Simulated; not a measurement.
# What PBE and RPA@PBE cost for NbSe2

NbSe2 has 3 atoms, and is taken here as neutral and with spin multiplicity 2. A run at the RPA@PBE/def2-TZVP level (136 basis functions) finished in 7.0 s, on 2 threads of an Arm Neoverse V2, building on an earlier run. Every run below took under a minute.

Neighbour distances: Nb–Se 2.46 Å, Se–Se 2.34 Å. Single points, run with an electronic-structure code. Settings: def2-TZVP (136 functions); unrestricted; no search from other starts; core potential; started from an earlier run. Hardware for each run: 2 threads of an Arm Neoverse V2.

| Method | Energy (hartree) | Correlation energy (hartree) | Dipole (D) | Wall time | Notes |
| --- | --- | --- | --- | --- | --- |
| BLYP-D4 | −4860.13017 | – | – | 6.0 s |  |
| PBE-D4 | −4859.37875 | – | 2.92 | 7.0 s | also forces |
| r²SCAN-D4 | −4860.07647 | – | – | 34 s |  |
| HSE06-D4 | −4859.49676 | – | – | 11 s |  |
| PBE0-D4 | −4859.49072 | – | – | 12 s |  |
| ωB97M-V | −4859.69785 | – | – | 47 s |  |
| RPA@PBE | −4857.25660 | −1.26596 | – | 7.0 s | 18 frozen orbitals |

No ratio to PBE-D4 is drawn for the higher levels, since the runs differ in settings. ⟨S²⟩ of the unrestricted determinant reaches 1.72, against 0.75 for a pure spin state.

The RPA@PBE run was launched with `dft run in.yaml --threads 2 --pin off --events-out ev --progress --plain --max-ram 4352MiB`.

Each time is the wall time of a single run on a shared host, where other jobs can slow it. The times of the program are those of a development build of December 2026. The results hold for the settings shown, and need not be converged.
